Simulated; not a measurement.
# How long does CCSD(T) take for C2H2OSi?

C2H2OSi (SMILES C1=[Si]=CO1) has 6 atoms, and is taken here as neutral and with spin multiplicity 1. A run at the CCSD(T)/def2-TZVPP level (163 basis functions) finished in 29 s, on 2 threads of an Arm Neoverse V1. Every run below took under a minute.

Neighbour distances: Si–C 1.77 to 2.05 Å, C–O 1.26 to 1.57 Å, C–H 1.08 to 1.10 Å. Single points, computed with an electronic-structure code. Settings: def2-TZVPP (163 functions). Each run used 2 threads of an Arm Neoverse V1.
- PBE-D4: 2.3 s; energy −441.69887 hartree
- r²SCAN-D4: 4.2 s; energy −441.90013 hartree
- B3LYP-D4: 2.3 s; energy −442.04170 hartree
- PBE0-D4: 2.2 s; energy −441.71883 hartree, HOMO–LUMO gap 2.81 eV
- ωB97M-V: 7.5 s; energy −441.95101 hartree
- CCSD(T) (8 frozen orbitals): 29 s; energy −441.27176 hartree, correlation energy −0.69914 hartree

At the same numerical settings on the same kind of machine, r²SCAN-D4 took about 1.9 times as long as PBE-D4, ωB97M-V about 3.3 times and CCSD(T) about 13 times.

The CCSD(T) run was launched with `dft run in.yaml --threads 2 --pin off --events-out ev --progress --plain --max-ram 4352MiB`.

Each time is the wall time of a single run on a host shared with other jobs, which makes it rough. The program was a development build of December 2026, and later builds may differ in speed. Unless noted, its times include a search for a lower state from other starts. Results belong to these settings; their convergence is not shown here.
